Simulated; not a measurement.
# What PBE and CCSD(T) cost for C4H6FN

C4H6FN (SMILES CC1=C(F)NC1) has 12 atoms, and is taken here as neutral and with spin multiplicity 1. A run at the CCSD(T)/def2-TZVPP level (270 basis functions) needed 3.8 min, on 4 threads of an Arm Neoverse V2. Every run below took under five minutes.

Neighbour distances include: C–F 1.32 Å, C–N 1.40 to 1.50 Å, C–C 1.33 to 1.51 Å, N–H 1.02 Å. Single points, computed with an electronic-structure code. Each one ran with 4 threads of an Arm Neoverse V2.

| Method | Basis | Energy (hartree) | Correlation energy (hartree) | HOMO–LUMO gap (eV) | Dipole (D) | Wall time | Notes |
| --- | --- | --- | --- | --- | --- | --- | --- |
| PBE-D4 | def2-TZVPP (270 functions) | −310.33867 | – | 5.18 | 1.79 | 2.5 s | also forces |
| r²SCAN-D4 | def2-TZVPP (270 functions) | −310.52762 | – | 5.65 | 1.86 | 4.3 s | also forces |
| B3LYP-D4 | def2-TZVPP (270 functions) | −310.70811 | – | 6.80 | 1.94 | 4.2 s | also forces |
| PBE0-D4 | def2-TZVPP (270 functions) | −310.35534 | – | 7.35 | – | 2.6 s |  |
| ωB97X-V | def2-TZVPP (270 functions) | −310.59696 | – | 11.55 | – | 7.0 s |  |
| B2PLYP | def2-TZVPP (270 functions) | −310.45129 | – | – | – | 5.0 s | 6 frozen orbitals |
| MP2 | def2-QZVPP (522 functions) | −310.10577 | −1.18689 | – | – | 23 s | 6 frozen orbitals |
| CCSD(T) | def2-TZVPP (270 functions) | −310.09002 | −1.18487 | – | – | 3.8 min | 6 frozen orbitals |

With matching settings and hardware, r²SCAN-D4/def2-TZVPP took about 1.8 times as long as PBE-D4/def2-TZVPP, and B3LYP-D4/def2-TZVPP about 1.7 times. No ratio to PBE-D4/def2-TZVPP is drawn for the other higher levels, since the runs differ in settings.

The CCSD(T)/def2-TZVPP run was launched with `dft run in.yaml --threads 4 --pin off --events-out ev --progress --plain --max-ram 10444MiB`.

Times are wall-clock times, each measured once on a host shared with other jobs, which makes it rough. The program was a development build of December 2026, and later builds may differ in speed. Unless noted, its times include a search for a lower state from other starts. The results hold for the settings shown, and need not be converged.
